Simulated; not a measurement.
# Timings for Sn7Ge7H20: PBE, B2PLYP and more

Sn7Ge7H20 has 34 atoms, and is taken here with a charge of −1 and with spin multiplicity 2. A run at the B2PLYP/def2-SVP level (506 basis functions) finished in 20 s, on one NVIDIA H100 GPU and 2 threads of an AMD EPYC 7R13 (Zen 3), building on an earlier run.

Neighbour distances include: Sn–Sn 2.79 to 2.80 Å, Sn–Ge 2.62 Å, Ge–Ge 2.43 to 2.44 Å, Sn–H 1.72 to 1.73 Å. Single points, run with an electronic-structure code. Settings: def2-SVP (506 functions); unrestricted; no search from other starts; density fitting; core potential. Each run used one NVIDIA H100 GPU and 2 threads of an AMD EPYC 7R13 (Zen 3).

| Method | Energy (hartree) | Wall time | Notes |
| --- | --- | --- | --- |
| PBE-D4 | −16047.40161 | 8.5 s | started from an earlier run |
| PBE0-D4 | −16047.87849 | 16 s |  |
| B2PLYP | −16044.95384 | 20 s | 91 frozen orbitals; started from an earlier run |

No ratio to PBE-D4 is drawn for PBE0-D4 or B2PLYP, because of different settings or a start from an earlier run. The highest filled level lies above zero in at least one run, where the extra charge is then held only by the finite basis.

The starting geometry is the same as above. Geometry optimisation, computed with an electronic-structure code. Settings: def2-SVP (506 functions); unrestricted; no search from other starts; density fitting; core potential. r²SCAN-D4 took 2.6 min on one NVIDIA H100 GPU and 2 threads of an AMD EPYC 7R13 (Zen 3). Result: energy −16050.19013 hartree.

The B2PLYP run was launched with `dft run in.yaml --threads 2 --pin off --events-out ev --progress --plain --max-ram 22528MiB --backend cuda --devices 0, --max-vram 18GiB`.

Times are wall-clock times, each measured once on a shared host, where other jobs can slow it. Other jobs may have used the GPU too. The times of the program are those of a development build of December 2026. Results belong to these settings; their convergence is not shown here.
